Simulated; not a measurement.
# C2H7ClSi2 at 11 levels of theory: results, times and hardware

C2H7ClSi2 (SMILES C=C[SiH]([SiH3])Cl) has 12 atoms, and is taken here as neutral and with spin multiplicity 1. A run at the CCSD(T)/def2-TZVPP level (286 basis functions) finished in 1.9 min, on 4 threads of an Intel Xeon Platinum 8581C (Emerald Rapids).

Neighbour distances include: Si–Cl 2.07 Å, Si–Si 2.34 Å, Si–C 1.85 Å, C–C 1.33 Å. Single points, computed with an electronic-structure code. Each run used 4 threads of an Intel Xeon Platinum 8581C (Emerald Rapids).

| Method | Basis | Energy (hartree) | Correlation energy (hartree) | HOMO–LUMO gap (eV) | Dipole (D) | Wall time | Notes |
| --- | --- | --- | --- | --- | --- | --- | --- |
| BLYP-D4 | def2-TZVPP (286 functions) | −1119.66225 | – | 4.73 | – | 1.9 s |  |
| revPBE-D4 | def2-TZVPP (286 functions) | −1119.49572 | – | 4.74 | – | 1.7 s |  |
| B97M-V | def2-TZVPP (286 functions) | −1119.43327 | – | 5.22 | – | 6.5 s |  |
| r²SCAN-D4 | def2-TZVPP (286 functions) | −1119.56383 | – | 5.14 | 1.87 | 3.5 s | also forces |
| HSE06-D4 | def2-TZVPP (286 functions) | −1119.18188 | – | 5.99 | – | 6.0 s |  |
| PBE0-D4 | def2-TZVPP (286 functions) | −1119.20853 | – | 6.77 | – | 2.8 s |  |
| ωB97X-V | def2-TZVPP (286 functions) | −1119.51386 | – | 11.19 | – | 7.0 s |  |
| PBE-QIDH | def2-TZVPP (286 functions) | −1118.93270 | – | – | – | 5.0 s | 17 frozen orbitals |
| MP2 | def2-QZVPP (534 functions) | −1118.12392 | −0.81732 | – | – | 21 s | 17 frozen orbitals |
| RPA@PBE | def2-TZVPP (286 functions) | −1118.54627 | −1.33855 | – | – | 4.3 s | 17 frozen orbitals |
| CCSD(T) | def2-TZVPP (286 functions) | −1118.13574 | −0.86329 | – | – | 1.9 min | 17 frozen orbitals |

On like hardware and at like settings, PBE-QIDH/def2-TZVPP took about 2.7 times as long as BLYP-D4/def2-TZVPP, RPA@PBE/def2-TZVPP about 2.3 times and CCSD(T)/def2-TZVPP about 62 times. No ratio to BLYP-D4/def2-TZVPP is drawn for r²SCAN-D4/def2-TZVPP or MP2/def2-QZVPP, since the runs differ in settings.

The CCSD(T)/def2-TZVPP run was launched with `dft run in.yaml --threads 4 --pin off --events-out ev --progress --plain --max-ram 10444MiB`.

Each time is the wall time of a single run on a shared host, where other jobs can slow it. The times of the program are those of a development build of December 2026. Unless noted, its times include a search for a lower state from other starts. Results belong to these settings; their convergence is not shown here.
